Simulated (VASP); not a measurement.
# Sn5Si2: results and run times by method

The system is a crystal of composition Sn5Si2. A run at the r²SCAN level (7 atoms, 8×8×4 k mesh) finished in 13 min in VASP, with 1 MPI rank on an Intel Xeon.

Cell: 7 atoms, space group P4mm, edges of 4.206, 4.206 and 10.615 Å, angles of 90°, 26.83 Å³ per atom. Single points with forces and stress, computed with VASP 6.6.1. Settings: an 8×8×4 k mesh; no spin polarisation.

| Method | Basis | Gap (eV) | Pressure (GPa) | Largest force (eV/Å) | Wall time | Hardware | Notes |
| --- | --- | --- | --- | --- | --- | --- | --- |
| PBE | PAW (Si, Sn_d), 500 eV | none | 0.0 | 0.001 | 3.8 min | 1 MPI rank, AMD EPYC (Zen 5) |  |
| r²SCAN | PAW (Si, Sn_d), 550 eV | none | −1.5 | 0.189 | 13 min | 1 MPI rank, Intel Xeon | also fields on a grid |

No cost ratio is given, since the runs differ in hardware and settings. The time of r²SCAN includes a first step with PBE, which took 3.9 min.

Each step of the r²SCAN run was launched with `mpirun -np 1 vasp_std > vasp.out`.

Times are wall-clock times, each measured once on a shared host, where other jobs can slow it. Results belong to these settings; their convergence is not shown here.
